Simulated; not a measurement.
# C4H14InN: results and run times by method

C4H14InN has 20 atoms, and is taken here with a charge of −1 and with spin multiplicity 2. A run at the PBE-QIDH/def2-TZVPD level (367 basis functions) needed 20 s, on one NVIDIA H100 GPU and 2 threads of an AMD EPYC 7R13 (Zen 3), building on an earlier run.

Neighbour distances include: In–N 2.41 Å, C–N 1.47 to 1.48 Å, C–C 1.52 Å, In–H 1.74 Å. Single points, computed with an electronic-structure code. Settings: def2-TZVPD (367 functions); unrestricted; no search from other starts; core potential. Each run used one NVIDIA H100 GPU and 2 threads of an AMD EPYC 7R13 (Zen 3).

| Method | Energy (hartree) | Wall time | Notes |
| --- | --- | --- | --- |
| PBE-D4 | −405.47391 | 10 s | started from an earlier run |
| PBE0-D4 | −405.50573 | 11 s |  |
| PBE-QIDH | −405.24608 | 20 s | 9 frozen orbitals; started from an earlier run |

No ratio to PBE-D4 is drawn for PBE0-D4 or PBE-QIDH, because of different settings or a start from an earlier run. The highest filled level lies above zero in at least one run, where the extra charge is then held only by the finite basis.

The PBE-QIDH run was launched with `dft run in.yaml --threads 2 --pin off --events-out ev --progress --plain --max-ram 32768MiB --backend cuda --devices 0, --max-vram 18GiB`.

Each time is the wall time of a single run on a host shared with other jobs, which makes it rough. Other jobs may have used the GPU too. The program was a development build of December 2026, and later builds may differ in speed. The results hold for the settings shown, and need not be converged.
